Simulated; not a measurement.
How long does r²SCAN take for C6H11B?

C6H11B (SMILES BC1CC2CCC12) has 18 atoms, and is taken here as neutral and with spin multiplicity 1. A run at the r²SCAN-D4/def2-SVP level (153 basis functions) finished in 2.3 s, on 4 threads of an Arm Neoverse V1. Every run below took under ten seconds.

Neighbour distances: C–C 1.53 to 1.55 Å, B–C 1.56 Å, C–H 1.09 to 1.10 Å, B–H 1.17 Å. Single points, run with an electronic-structure code. Hardware for each run: 4 threads of an Arm Neoverse V1.

Method     Basis                     Energy (hartree)  Wall time  Notes
r²SCAN-D4  def2-SVP (153 functions)  −259.66146        2.3 s      no search from other starts
HF         STO-3G (46 functions)     −255.18024        0.20 s

No ratio is drawn from the two times, since the runs differ in settings.

The r²SCAN-D4/def2-SVP run was launched with:
    dft run input.yaml --threads 4 --pin off --max-ram 7830MiB --events-out events.jsonl --progress --plain --runs-dir runs

Times are wall-clock times, each measured once on a shared host, where other jobs can slow it. The times of the program are those of a development build of December 2026. Unless noted, its times include a search for a lower state from other starts. The results hold for the settings shown, and need not be converged.
